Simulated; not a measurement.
# Timings for Hg4S5: PBE, RPA@PBE and more

Hg4S5 has 9 atoms, and is taken here as neutral and with spin multiplicity 1. A run at the RPA@PBE/def2-SVP level (218 basis functions) finished in 16 s, on 4 threads of an Arm Neoverse V2, building on an earlier run.

Neighbour distances: Hg–Hg 3.25 to 3.26 Å, Hg–S 2.40 to 2.42 Å, S–S 2.09 Å. Single points, computed with an electronic-structure code. Settings: no search from other starts; core potential; started from an earlier run. Each run used 4 threads of an Arm Neoverse V2.

| Method | Basis | Energy (hartree) | Correlation energy (hartree) | HOMO–LUMO gap (eV) | Wall time | Notes |
| --- | --- | --- | --- | --- | --- | --- |
| PBE-D4 | def2-SVP (218 functions) | −2603.75786 | – | 1.90 | 4.9 s |  |
| r²SCAN-D4 | def2-TZVP (357 functions) | −2605.31868 | – | 2.19 | 26 s |  |
| HF | def2-TZVP (357 functions) | −2597.94076 | – | 8.55 | 15 s |  |
| HSE06-D4 | def2-TZVP (357 functions) | −2604.44475 | – | 2.83 | 23 s |  |
| PBE0-D4 | def2-SVP (218 functions) | −2603.73970 | – | 3.56 | 10 s |  |
| MP2 | def2-SVP (218 functions) | −2599.34150 | −2.14264 | – | 10 s | 25 frozen orbitals |
| RPA@PBE | def2-SVP (218 functions) | −2599.99162 | −2.94916 | – | 16 s | 25 frozen orbitals |

No ratio to PBE-D4/def2-SVP is drawn for the higher levels, because of different settings or a start from an earlier run.

The RPA@PBE/def2-SVP run was launched with `dft run in.yaml --threads 4 --pin off --events-out ev --progress --plain --max-ram 4787MiB`.

Each time is the wall time of a single run on a host shared with other jobs, which makes it rough. The program was a development build of December 2026, and later builds may differ in speed. Results belong to these settings; their convergence is not shown here.
